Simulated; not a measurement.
# The cost of calculations on C4H4ClFSi

C4H4ClFSi (SMILES F[Si]1(Cl)C=CC=C1) has 11 atoms, and is taken here as neutral and with spin multiplicity 3, which need not be its ground state. A run at the CCSD(T)/def2-SVP level (126 basis functions) needed 95 s, on 2 threads of an Intel Xeon at 2.7 GHz. Every run below took under five minutes.

Neighbour distances include: Si–Cl 2.08 Å, Si–F 1.63 Å, Si–C 1.84 Å, C–C 1.38 to 1.46 Å. Single points, run with an electronic-structure code. Settings: unrestricted. Hardware for each run: 2 threads of an Intel Xeon at 2.7 GHz.
- MP2 (def2-TZVPP, 295 functions; 15 frozen orbitals): 50 s; energy −1002.98074 hartree, correlation energy −1.13044 hartree
- CCSD(T) (def2-SVP, 126 functions; 15 frozen orbitals): 95 s; energy −1002.25397 hartree, correlation energy −0.96925 hartree

No cost ratio is given, since the runs differ in settings.

The CCSD(T)/def2-SVP run was launched with `dft run input.yaml --threads 2 --pin off --max-ram 4350MiB --events-out events.jsonl --progress --plain --runs-dir runs`.

Each time is the wall time of a single run on a host shared with other jobs, which makes it rough. The program was a development build of December 2026, and later builds may differ in speed. Unless noted, its times include a search for a lower state from other starts. Results belong to these settings; their convergence is not shown here.
